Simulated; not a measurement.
# How long does HSE06 take for NaInO2?

The system is a crystal of composition NaInO2. A run at the HSE06 level (4 atoms, 6×6×2 k mesh) finished in 25 s, on 4 threads of an Arm Neoverse N1.

Cell: 4 atoms, space group P3m1, edges of 3.503, 3.503 and 5.950 Å, angles of 90°, 90° and 120°, 15.80 Å³ per atom. Single points with forces and stress, run with an electronic-structure code. Settings: no spin polarisation. Each run used 4 threads of an Arm Neoverse N1.

| Method | Basis | k mesh | Gap (eV) | Pressure (GPa) | Largest force (eV/Å) | Wall time |
| --- | --- | --- | --- | --- | --- | --- |
| r²SCAN | PAW, 500 eV | 6×6×4 | 0.16 | 0.0 | 0.009 | 4.3 s |
| HSE06 | PAW, 420 eV | 6×6×2 | 1.09 | −0.3 | 0.249 | 25 s |

No cost ratio is given, since the runs differ in settings.

The HSE06 run was launched with `dft run input.yaml --threads 4 --pin off --max-ram 3686MiB --backend cpu --events-out ev --progress --plain --runs-dir out`.

Times are wall-clock times, each measured once on a host shared with other jobs, which makes it rough. The times of the program are those of a development build of December 2026. Gaps are read on the k mesh, which can miss the band edges. The results hold for the settings shown, and need not be converged.
